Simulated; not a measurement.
Timings for C3H2SZn: HF and r²SCAN

C3H2SZn has 7 atoms, and is taken here as neutral and with spin multiplicity 1. A run at the r²SCAN-D4/def2-SVP level (101 basis functions) took 4.2 s, on 2 threads of an Intel Xeon at 2.5 GHz (Skylake/Cascade Lake). Every run below took under ten seconds.

Neighbour distances: Zn–C 1.98 Å, C–S 1.74 to 1.90 Å, C–C 1.36 to 1.43 Å, C–H 1.08 Å. Single points, computed with an electronic-structure code. Hardware for each run: 2 threads of an Intel Xeon at 2.5 GHz (Skylake/Cascade Lake).

Method     Basis                     Energy (hartree)  HOMO–LUMO gap (eV)  Wall time  Notes
r²SCAN-D4  def2-SVP (101 functions)  −2292.37644       1.47                4.2 s      no search from other starts
HF         STO-3G (44 functions)     −2263.65313       –                   4.2 s

No cost ratio is given, since the runs differ in settings.

The r²SCAN-D4/def2-SVP run was launched with:
    dft run input.yaml --threads 2 --pin off --max-ram 4350MiB --events-out events.jsonl --progress --plain --runs-dir runs

Each time is the wall time of a single run on a host shared with other jobs, which makes it rough. The program was a development build of December 2026, and later builds may differ in speed. Unless noted, its times include a search for a lower state from other starts. The results hold for the settings shown, and need not be converged.
